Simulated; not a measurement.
# Timings for CH7AlBN: HF and r²SCAN

CH7AlBN has 11 atoms, and is taken here with a charge of +1 and with spin multiplicity 2. A run at the r²SCAN-D4/def2-SVP level (95 basis functions) finished in 3.3 s, on 2 threads of an Arm Neoverse V1. Every run below took under ten seconds.

Neighbour distances include: Al–N 1.99 Å, Al–C 2.43 Å, Al–B 2.13 Å, C–N 1.51 Å. Single points, run with an electronic-structure code. Settings: unrestricted. Each one ran with 2 threads of an Arm Neoverse V1.

| Method | Basis | Energy (hartree) | Wall time | Notes |
| --- | --- | --- | --- | --- |
| r²SCAN-D4 | def2-SVP (95 functions) | −363.77802 | 3.3 s | no search from other starts |
| HF | STO-3G (31 functions) | −358.44742 | 0.16 s |  |

No cost ratio is given, since the runs differ in settings.

The r²SCAN-D4/def2-SVP run was launched with `dft run input.yaml --threads 2 --pin off --max-ram 4350MiB --events-out events.jsonl --progress --plain --runs-dir runs`.

Each time is the wall time of a single run on a host shared with other jobs, which makes it rough. The times of the program are those of a development build of December 2026. Unless noted, its times include a search for a lower state from other starts. Results belong to these settings; their convergence is not shown here.
